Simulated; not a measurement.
The cost of calculations on CH5InSi

CH5InSi has 8 atoms, and is taken here as neutral and with spin multiplicity 1. A run at the CCSD(T)/def2-TZVPP level (193 basis functions) finished in 73 s, on 2 threads of an Intel Xeon Platinum 8375C (Ice Lake). Every run below took under five minutes.

Neighbour distances include: In–Si 2.68 Å, Si–C 1.74 Å, In–H 1.77 Å, Si–H 1.48 Å. Single points, computed with an electronic-structure code. Settings: core potential. Hardware for each run: 2 threads of an Intel Xeon Platinum 8375C (Ice Lake).

Method     Basis                       Energy (hartree)  Correlation energy (hartree)  HOMO–LUMO gap (eV)  Dipole (D)  Wall time  Notes
LDA        def2-TZVPP (193 functions)  −518.82182        –                             2.19                –           2.1 s
revPBE-D4  def2-TZVPP (193 functions)  −520.70058        –                             2.29                –           3.7 s
B97M-V     def2-TZVPP (193 functions)  −520.62946        –                             2.29                –           12 s
r²SCAN-D4  def2-TZVPP (193 functions)  −520.71810        –                             2.59                0.82        7.5 s      also forces
HSE06-D4   def2-TZVPP (193 functions)  −520.51603        –                             2.97                –           5.0 s
PBE0-D4    def2-TZVPP (193 functions)  −520.52667        –                             3.70                –           4.3 s
ωB97X-V    def2-TZVPP (193 functions)  −520.60713        –                             7.32                –           12 s
PBE-QIDH   def2-TZVPP (193 functions)  −520.21805        –                             –                   –           9.5 s      10 frozen orbitals
MP2        def2-QZVPP (359 functions)  −519.67674        −0.80260                      –                   –           39 s       10 frozen orbitals
RPA@PBE    def2-TZVPP (193 functions)  −519.77847        −0.96388                      –                   –           11 s       10 frozen orbitals
CCSD(T)    def2-TZVPP (193 functions)  −519.50680        −0.64464                      –                   –           73 s       10 frozen orbitals

On like hardware and at like settings, PBE-QIDH/def2-TZVPP took about 4.5 times as long as LDA/def2-TZVPP, RPA@PBE/def2-TZVPP about 5.0 times and CCSD(T)/def2-TZVPP about 34 times. No ratio to LDA/def2-TZVPP is drawn for r²SCAN-D4/def2-TZVPP or MP2/def2-QZVPP, since the runs differ in settings.

The CCSD(T)/def2-TZVPP run was launched with:
    dft run in.yaml --threads 2 --pin off --events-out ev --progress --plain --max-ram 4352MiB

Times are wall-clock times, each measured once on a host shared with other jobs, which makes it rough. The program was a development build of December 2026, and later builds may differ in speed. Unless noted, its times include a search for a lower state from other starts. The results hold for the settings shown, and need not be converged.
